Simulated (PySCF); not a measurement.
# C5H9NSi: results and run times by method

C5H9NSi (SMILES C#CC1CC[SiH2]N1) has 16 atoms, and is taken here as neutral and with spin multiplicity 1. An NMR calculation at the PBE0/pcSseg-1 level (171 basis functions) needed 55 s in PySCF, on 1 thread of an Arm Neoverse N1. Every run below took under a minute.

Neighbour distances include: Si–N 1.75 Å, Si–C 1.89 Å, C–N 1.46 Å, C–C 1.21 to 1.54 Å. NMR calculations, run with PySCF 2.14.0 (with in-house routines). Settings: pcSseg-1 (171 functions); density fitting. Hardware for each run: 1 thread of an Arm Neoverse N1.
- KT3: 54 s; mean C shielding 134.1 ppm, mean H shielding 28.79 ppm, HOMO–LUMO gap 5.30 eV
- PBE0 (also field gradients and fields on a grid): 55 s; mean C shielding 132.9 ppm, mean H shielding 28.80 ppm, HOMO–LUMO gap 7.50 eV

No cost ratio is given, since the runs differ in settings.

Times are wall-clock times, each measured once on a host shared with other jobs, which makes it rough. Results belong to these settings; their convergence is not shown here.
